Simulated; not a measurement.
# The cost of calculations on Ga32N31O

The system is a supercell of composition Ga32N31O. A run at the HSE06 level (64 atoms, 1×1×1 shifted k mesh) took 56 s, on one NVIDIA GB300 GPU and 8 threads of an Arm Neoverse V2.

Cell: 64 atoms, edges of 8.996 Å, angles of 90°, 11.38 Å³ per atom. Single point with forces, populations and analysis of states, computed with an electronic-structure code. Settings: plane waves to 420 eV with PAW; a 1×1×1 shifted k mesh; spin-polarised; symmetry off. HSE06 took 56 s on one NVIDIA GB300 GPU and 8 threads of an Arm Neoverse V2. Result: gap 0.39 eV, largest force 0.043 eV/Å, net moment 1.00 μB.

At one k point in this cell, the results of HSE06 may be off.

Starting cell: 64 atoms, edges of 8.996 Å, angles of 90°, 11.38 Å³ per atom. Its atoms' positions may differ from those above. Relaxation of the atoms, run with an electronic-structure code. Further output: populations. Settings: plane waves to 420 eV with PAW; a 1×1×1 shifted k mesh; spin-polarised; symmetry off. PBEsol took 7.5 s on one NVIDIA GB300 GPU and 8 threads of an Arm Neoverse V2. Result: gap 0.05 eV, net moment 0.87 μB.

The HSE06 run was launched with `dft run in.yaml --threads 8 --pin off --max-ram 118750MiB --runs-dir r --events-out ev --progress --plain --backend cuda --devices 0,`.

Times are wall-clock times, each measured once on a shared host, where other jobs can slow it. Other jobs may have used the GPU too. The times of the program are those of a development build of December 2026. With spin, its times can include a search for a lower state. Gaps lie between the cell's highest filled and lowest empty level on the k mesh. The 1×1×1 mesh is coarse, and a denser one would cost more. Results belong to these settings; their convergence is not shown here.
